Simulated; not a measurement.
What HF and r²SCAN cost for AlGeH4F

AlGeH4F has 7 atoms, and is taken here as neutral and with spin multiplicity 1. A run at the r²SCAN-D4/def2-SVP level (84 basis functions) finished in 1.0 s, on 1 thread of an Intel Xeon 6975P-C (Granite Rapids). Every run below took under ten seconds.

Neighbour distances: Al–Ge 2.38 Å, Al–F 1.66 Å, Ge–H 1.64 Å. No bond of normal length joins AlGeH2F, H and H, which come within 0.83 Å. Single points, computed with an electronic-structure code. Each one ran with 1 thread of an Intel Xeon 6975P-C (Granite Rapids).

Method     Basis                    Energy (hartree)  HOMO–LUMO gap (eV)  Wall time  Notes
r²SCAN-D4  def2-SVP (84 functions)  −2421.18124       3.70                1.0 s      no search from other starts
HF         STO-3G (36 functions)    −2391.01760       –                   0.16 s

No cost ratio is given, since the runs differ in settings.

The r²SCAN-D4/def2-SVP run was launched with:
    dft run input.yaml --threads 1 --pin off --max-ram 2610MiB --events-out events.jsonl --progress --plain --runs-dir runs

Each time is the wall time of a single run on a shared host, where other jobs can slow it. The times of the program are those of a development build of December 2026. Unless noted, its times include a search for a lower state from other starts. Results belong to these settings; their convergence is not shown here.
